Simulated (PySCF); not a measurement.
C7H11BO2: results and run times by method

C7H11BO2 (SMILES C=CC=CB1OCCCO1) has 21 atoms, and is taken here as neutral and with spin multiplicity 1. An NMR calculation at the B3LYP/pcSseg-1 level (225 basis functions) took 61 s in PySCF, on 1 thread of an Arm Neoverse N1. Every run below took under five minutes.

Neighbour distances include: C–O 1.41 Å, B–O 1.37 Å, C–C 1.34 to 1.52 Å, B–C 1.55 Å. NMR calculations, computed with PySCF 2.14.0 (with in-house routines). Settings: pcSseg-1 (225 functions); density fitting. Each run used 1 thread of an Arm Neoverse N1.

Method  Mean C shielding (ppm)  Mean H shielding (ppm)  HOMO–LUMO gap (eV)  Wall time  Notes
B3LYP   75.0                    26.92                   5.02                61 s
PBE0    80.8                    26.67                   5.42                64 s       continuum solvent, benzene

No cost ratio is given, since the runs differ in settings.

Each time is the wall time of a single run on a shared host, where other jobs can slow it. The results hold for the settings shown, and need not be converged.
